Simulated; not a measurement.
# C14H14N2O2Ti: results and run times by method

C14H14N2O2Ti has 33 atoms, and is taken here as neutral and with spin multiplicity 3, which need not be its ground state. A run at the PBE0-D4/def2-TZVP level (687 basis functions) finished in 11 s, on one NVIDIA H100 GPU and 2 threads of an AMD EPYC 7R13 (Zen 3).

Neighbour distances include: Ti–N 1.96 Å, Ti–C 2.37 to 2.44 Å, C–O 1.19 Å, C–N 1.21 Å. Single points, computed with an electronic-structure code. Settings: def2-TZVP (687 functions); unrestricted; no search from other starts; density fitting. Each one ran with one NVIDIA H100 GPU and 2 threads of an AMD EPYC 7R13 (Zen 3).

| Method | Energy (hartree) | Wall time | Notes |
| --- | --- | --- | --- |
| PBE-D4 | −1650.58062 | 7.5 s | started from an earlier run |
| r²SCAN-D4 | −1651.27901 | 11 s | started from an earlier run |
| PBE0-D4 | −1650.61492 | 11 s |  |

No ratio to PBE-D4 is drawn for r²SCAN-D4 or PBE0-D4, because of different settings or a start from an earlier run.

The PBE0-D4 run was launched with `dft run in.yaml --threads 2 --pin off --events-out ev --progress --plain --max-ram 22528MiB --backend cuda --devices 0, --max-vram 18GiB`.

Times are wall-clock times, each measured once on a host shared with other jobs, which makes it rough. Other jobs may have used the GPU too. The program was a development build of December 2026, and later builds may differ in speed. The results hold for the settings shown, and need not be converged.
